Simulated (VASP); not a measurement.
# What PBE and r²SCAN cost for Sr4Al6SO16

The system is a periodic cell of composition Sr4Al6SO16. A run at the r²SCAN level (27 atoms, 4×4×4 k mesh) took 4.7 min in VASP, on one NVIDIA H100 GPU and 1 MPI rank on an AMD EPYC 7R13 (Zen 3).

Cell: 27 atoms, space group I-43m, edges of 8.141 Å, angles of 109.5°, 15.38 Å³ per atom. Single points with forces, stress and field gradients, computed with VASP 6.6.1. Settings: a 4×4×4 k mesh.
- PBE+SOC (plane waves to 520 eV with PAW (Al, O, S, Sr_sv); noncollinear spin; also populations): 10 min on one NVIDIA H100 GPU and 4 MPI ranks on an AMD EPYC 7R13 (Zen 3); pressure 0.4 GPa, largest force 0.159 eV/Å
- r²SCAN (plane waves to 580 eV with PAW (Al, O, S, Sr_sv); no spin polarisation): 4.7 min on one NVIDIA H100 GPU and 1 MPI rank on an AMD EPYC 7R13 (Zen 3); gap 4.96 eV, pressure −3.2 GPa, largest force 0.855 eV/Å

No ratio is drawn from the two times, since the runs differ in hardware and settings. The time of r²SCAN includes a first step with PBE, which took 1.7 min. A busy host probably lengthened the runs of PBE+SOC and r²SCAN.

Each step of the r²SCAN run was launched with `mpirun -np 1 vasp_std > vasp.out`.

Times are wall-clock times, each measured once on a host shared with other jobs, which makes it rough. Other jobs may have used the GPU too. Gaps are read on the k mesh, which can miss the band edges. Results belong to these settings; their convergence is not shown here.
